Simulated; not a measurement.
# C7H5: results and run times by method

C7H5 has 12 atoms, and is taken here with a charge of +1 and with spin multiplicity 1. A run at the PBE0-D4/def2-SVP level (123 basis functions) needed 2.0 s, on 4 threads of an Arm Neoverse N1. Every run below took under a minute.

Neighbour distances: C–C 1.21 to 1.53 Å, C–H 1.07 to 1.08 Å. Single points, run with an electronic-structure code. Each one ran with 4 threads of an Arm Neoverse N1.

| Method | Basis | Energy (hartree) | Wall time | Notes |
| --- | --- | --- | --- | --- |
| LDA | def2-TZVPP | −266.91796 | 3.6 s |  |
| PBE-D4 | def2-TZVPP | −269.07900 | 5.5 s |  |
| r²SCAN-D4 | def2-TZVPP | −269.25857 | 10 s |  |
| B3LYP-D4 | def2-TZVPP | −269.44219 | 6.5 s |  |
| PBE0-D4 | def2-SVP (123 functions) | −268.80314 | 2.0 s |  |
| ωB97M-V | def2-TZVPP | −269.31077 | 17 s |  |
| B2PLYP | def2-TZVPP | −269.18287 | 13 s | 7 frozen orbitals |

At the same numerical settings on the same kind of machine, r²SCAN-D4/def2-TZVPP took about 1.9 times as long as PBE-D4/def2-TZVPP, ωB97M-V/def2-TZVPP about 3.1 times and B2PLYP/def2-TZVPP about 2.4 times. No ratio to PBE-D4/def2-TZVPP is drawn for PBE0-D4/def2-SVP, since the runs differ in settings.

The PBE0-D4/def2-SVP run was launched with `dft run input.yaml --threads 4 --pin off --max-ram 10240MiB --backend cpu --events-out ev --progress --plain --runs-dir out`.

Each time is the wall time of a single run on a host shared with other jobs, which makes it rough. The times of the program are those of a development build of December 2026. Unless noted, its times include a search for a lower state from other starts. Results belong to these settings; their convergence is not shown here.
